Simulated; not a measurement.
# The cost of calculations on CH6GeOSn

CH6GeOSn (SMILES O=[CH][SnH2][GeH3]) has 10 atoms, and is taken here as neutral and with spin multiplicity 3, which need not be its ground state. A run at the MP2/def2-TZVPD level (241 basis functions) needed 1.8 min, on 4 threads of an Arm Neoverse V2. Every run below took under five minutes.

Neighbour distances include: Sn–Ge 2.93 Å, Sn–C 2.00 Å, C–O 1.29 Å, Sn–H 1.56 to 1.81 Å. The geometry need not be a minimum. Single point with forces, run with an electronic-structure code. Settings: def2-TZVPD (241 functions); unrestricted; core potential. HSE06-D3(BJ) took 14 s on 4 threads of an Arm Neoverse V2. Result: energy −2407.67995 hartree, dipole 2.40 D.

Another geometry was used too. Neighbour distances include: Sn–Ge 2.34 Å, Sn–C 2.15 Å, C–O 1.28 Å, Sn–H 1.46 to 1.75 Å. The geometry need not be a minimum. Single point with forces, computed with an electronic-structure code. Settings: def2-TZVPD (241 functions); unrestricted; core potential. MP2 (15 frozen orbitals) took 1.8 min on 4 threads of an Arm Neoverse V2. Result: energy −2405.74687 hartree, correlation energy −0.92819 hartree.

The MP2 run was launched with `dft run in.yaml --threads 4 --pin off --events-out ev --progress --plain --max-ram 10444MiB`.

Each time is the wall time of a single run on a host shared with other jobs, which makes it rough. The program was a development build of December 2026, and later builds may differ in speed. Unless noted, its times include a search for a lower state from other starts. Results belong to these settings; their convergence is not shown here.
